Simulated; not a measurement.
How long does r²SCAN take for Rb2MgTe2?

The system is a crystal of composition Rb2MgTe2. A run at the r²SCAN level (10 atoms, 6×6×6 k mesh) finished in 69 s, on 1 thread of an AMD EPYC 9R45 (Zen 5). Every run below took under five minutes.

Cell: 10 atoms, space group Ibam, edges of 9.143 Å, angles of 129.1°, 71.4° and 133.4°, 42.15 Å³ per atom. Single points, run with an electronic-structure code. Settings: a 6×6×6 k mesh; no spin polarisation. Each run used 1 thread of an AMD EPYC 9R45 (Zen 5).

Method  Basis        Gap (eV)  Pressure (GPa)  Largest force (eV/Å)  Wall time  Notes
PBE     PAW, 420 eV  2.13      –               –                     59 s       started from an earlier run; also bands on a path
r²SCAN  PAW, 500 eV  2.70      −0.4            0.086                 69 s       also forces and stress

No ratio is drawn from the two times, since the runs differ in settings.

The r²SCAN run was launched with:
    dft run input.yaml --threads 1 --pin off --max-ram 2560MiB --backend cpu --events-out ev --progress --plain --runs-dir out

Each time is the wall time of a single run on a host shared with other jobs, which makes it rough. The times of the program are those of a development build of December 2026. Gaps are read on the k mesh, which can miss the band edges. The results hold for the settings shown, and need not be converged.
